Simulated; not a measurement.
# CH4BN at 11 levels of theory: results, times and hardware

CH4BN (SMILES BC=N) has 7 atoms, and is taken here as neutral and with spin multiplicity 1. A run at the CCSD(T)/def2-TZVPP level (149 basis functions) took 12 s, on 2 threads of an Arm Neoverse V1. Every run below took under a minute.

Neighbour distances include: C–N 1.28 Å, B–C 1.56 Å, N–H 1.02 Å, C–H 1.10 Å. Single points, computed with an electronic-structure code. Each run used 2 threads of an Arm Neoverse V1.

| Method | Basis | Energy (hartree) | Correlation energy (hartree) | HOMO–LUMO gap (eV) | Dipole (D) | Wall time | Notes |
| --- | --- | --- | --- | --- | --- | --- | --- |
| BLYP-D4 | def2-TZVPP (149 functions) | −120.05967 | – | 2.70 | – | 1.2 s |  |
| revPBE-D4 | def2-TZVPP (149 functions) | −120.07494 | – | 2.70 | – | 1.1 s |  |
| B97M-V | def2-TZVPP (149 functions) | −120.09835 | – | 3.41 | – | 4.7 s |  |
| r²SCAN-D4 | def2-TZVPP (149 functions) | −120.01980 | – | 3.20 | 1.91 | 2.4 s | also forces |
| BHLYP-D4 | def2-TZVPP (149 functions) | −120.03328 | – | 7.77 | – | 1.4 s |  |
| HSE06-D4 | def2-TZVPP (149 functions) | −119.93825 | – | 4.39 | – | 1.4 s |  |
| PBE0-D4 | def2-TZVPP (149 functions) | −119.94568 | – | 5.18 | – | 1.8 s |  |
| PBE-QIDH | def2-TZVPP (149 functions) | −119.92319 | – | – | – | 2.4 s | 3 frozen orbitals |
| MP2 | def2-QZVPP (291 functions) | −119.82123 | −0.49071 | – | – | 8.0 s | 3 frozen orbitals |
| RPA@PBE | def2-TZVPP (149 functions) | −120.07874 | −0.78212 | – | – | 2.3 s | 3 frozen orbitals |
| CCSD(T) | def2-TZVPP (149 functions) | −119.83461 | −0.50974 | – | – | 12 s | 3 frozen orbitals |

With matching settings and hardware, PBE-QIDH/def2-TZVPP took about 2.0 times as long as BLYP-D4/def2-TZVPP, RPA@PBE/def2-TZVPP about 1.9 times and CCSD(T)/def2-TZVPP about 9.6 times. No ratio to BLYP-D4/def2-TZVPP is drawn for r²SCAN-D4/def2-TZVPP or MP2/def2-QZVPP, since the runs differ in settings.

The CCSD(T)/def2-TZVPP run was launched with `dft run in.yaml --threads 2 --pin off --events-out ev --progress --plain --max-ram 4352MiB`.

Each time is the wall time of a single run on a host shared with other jobs, which makes it rough. The program was a development build of December 2026, and later builds may differ in speed. Unless noted, its times include a search for a lower state from other starts. Results belong to these settings; their convergence is not shown here.
